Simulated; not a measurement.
# Timings for C4H10OSi: r²SCAN, CCSD(T) and more

C4H10OSi (SMILES CC1OCC1[SiH3]) has 16 atoms, and is taken here as neutral and with spin multiplicity 1. A run at the CCSD(T)/def2-SVP level (138 basis functions) took 11 s, on 2 threads of an Intel Xeon 6975P-C (Granite Rapids).

Neighbour distances include: Si–C 1.88 Å, C–O 1.43 to 1.44 Å, C–C 1.51 to 1.55 Å, Si–H 1.50 Å. Single points, run with an electronic-structure code. Each run used 2 threads of an Intel Xeon 6975P-C (Granite Rapids).
- MP2 (def2-TZVPP, 337 functions; 10 frozen orbitals): 8.4 s; energy −522.18842 hartree, correlation energy −1.04409 hartree
- CCSD(T) (def2-SVP, 138 functions; 10 frozen orbitals): 11 s; energy −521.72351 hartree, correlation energy −0.94381 hartree

No ratio is drawn from the two times, since the runs differ in settings.

Another geometry was used too. Neighbour distances include: Si–C 1.90 Å, C–O 1.42 to 1.43 Å, C–C 1.52 to 1.54 Å, Si–H 1.46 Å. Single point, computed with an electronic-structure code. Settings: def2-SVP (138 functions); no search from other starts. r²SCAN-D4 took 1.3 s on 2 threads of an Intel Xeon 6975P-C (Granite Rapids). Result: energy −522.68481 hartree, HOMO–LUMO gap 6.27 eV.

The CCSD(T)/def2-SVP run was launched with `dft run input.yaml --threads 2 --pin off --max-ram 5220MiB --events-out events.jsonl --progress --plain --runs-dir runs`.

Each time is the wall time of a single run on a shared host, where other jobs can slow it. The program was a development build of December 2026, and later builds may differ in speed. Unless noted, its times include a search for a lower state from other starts. Results belong to these settings; their convergence is not shown here.
